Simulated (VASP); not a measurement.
# The cost of calculations on Pb7Se3

The system is a crystal of composition Pb7Se3. A run at the r²SCAN level (10 atoms, 4×4×4 k mesh) took 21 min in VASP, with 1 MPI rank on an Intel Xeon.

Cell: 10 atoms, space group Cmmm, edges of 4.736, 13.712 and 4.828 Å, angles of 90°, 90° and 80.1°, 30.89 Å³ per atom. Single points with forces and stress, computed with VASP 6.6.1. Settings: a 4×4×4 k mesh; no spin polarisation. Each one ran with 1 MPI rank on an Intel Xeon.

| Method | Basis | Gap (eV) | Pressure (GPa) | Largest force (eV/Å) | Wall time |
| --- | --- | --- | --- | --- | --- |
| PBEsol | PAW (Pb_d, Se), 500 eV | none | −3.8 | 0.695 | 5.2 min |
| r²SCAN | PAW (Pb_d, Se), 550 eV | none | −2.2 | 0.709 | 21 min |

No cost ratio is given, since the runs differ in settings. The forces show that the atoms are well away from equilibrium. The time of r²SCAN includes a first step with PBE, which took 6.4 min.

Each step of the r²SCAN run was launched with `mpirun -np 1 vasp_std > vasp.out`.

Each time is the wall time of a single run on a host shared with other jobs, which makes it rough. Results belong to these settings; their convergence is not shown here.
